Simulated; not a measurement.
# How long does RPA@PBE take for Sn6Bi?

Sn6Bi has 7 atoms, and is taken here with a charge of −1 and with spin multiplicity 1. A run at the RPA@PBE/def2-SVPD level (224 basis functions) finished in 24 s, on 4 threads of an Arm Neoverse V2, building on an earlier run. Every run below took under a minute.

Neighbour distances: Sn–Bi 2.96 to 3.14 Å, Sn–Sn 2.90 to 3.20 Å. Single points, computed with an electronic-structure code. Settings: no search from other starts; core potential; started from an earlier run. Each run used 4 threads of an Arm Neoverse V2.
- PBE-D4 (def2-SVP, 182 functions; also forces): 4.9 s; energy −1500.88904 hartree, HOMO–LUMO gap 1.37 eV
- r²SCAN-D4 (def2-SVP, 182 functions): 8.0 s; energy −1501.41420 hartree, HOMO–LUMO gap 1.50 eV
- PBE0-D4 (def2-SVP, 182 functions): 10 s; energy −1500.89467 hartree, HOMO–LUMO gap 2.49 eV
- MP2 (def2-SVPD, 224 functions; 28 frozen orbitals): 13 s; energy −1494.76208 hartree, correlation energy −0.82769 hartree
- RPA@PBE (def2-SVPD, 224 functions; 28 frozen orbitals): 24 s; energy −1495.05826 hartree, correlation energy −1.21389 hartree

No ratio to PBE-D4/def2-SVP is drawn for the higher levels, since the runs differ in settings.

The RPA@PBE/def2-SVPD run was launched with `dft run in.yaml --threads 4 --pin off --events-out ev --progress --plain --max-ram 4787MiB`.

Times are wall-clock times, each measured once on a host shared with other jobs, which makes it rough. The times of the program are those of a development build of December 2026. The results hold for the settings shown, and need not be converged.
